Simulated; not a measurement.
# CH2F2Ga: results and run times by method

CH2F2Ga (SMILES F[CH2][Ga+][F]) has 6 atoms, and is taken here with a charge of +1 and with spin multiplicity 1. A run at the CCSD(T)/def2-TZVP level (153 basis functions) finished in 44 s, on 2 threads of an Arm Neoverse V1. Every run below took under a minute.

Neighbour distances: Ga–F 1.71 Å, Ga–C 2.05 Å, C–F 1.34 Å, C–H 1.09 Å. Single points, computed with an electronic-structure code. Each one ran with 2 threads of an Arm Neoverse V1.

| Method | Basis | Energy (hartree) | Correlation energy (hartree) | HOMO–LUMO gap (eV) | Wall time | Notes |
| --- | --- | --- | --- | --- | --- | --- |
| PBE0 | def2-TZVPD (189 functions) | −2163.17809 | – | 7.08 | 4.5 s | also forces |
| CCSD(T) | def2-TZVP (153 functions) | −2161.88835 | −0.89199 | – | 44 s | 12 frozen orbitals |

No ratio is drawn from the two times, since the runs differ in settings.

Another geometry was used too. Neighbour distances: Ga–F 1.73 Å, Ga–C 2.26 Å, C–F 1.30 Å, C–H 1.10 Å. Single point, computed with an electronic-structure code. Settings: def2-SVP (84 functions); no search from other starts. r²SCAN-D4 took 1.2 s on 2 threads of an Arm Neoverse V1. Result: energy −2163.00132 hartree.

The CCSD(T)/def2-TZVP run was launched with `dft run input.yaml --threads 2 --pin off --max-ram 4350MiB --events-out events.jsonl --progress --plain --runs-dir runs`.

Times are wall-clock times, each measured once on a host shared with other jobs, which makes it rough. The times of the program are those of a development build of December 2026. Unless noted, its times include a search for a lower state from other starts. Results belong to these settings; their convergence is not shown here.
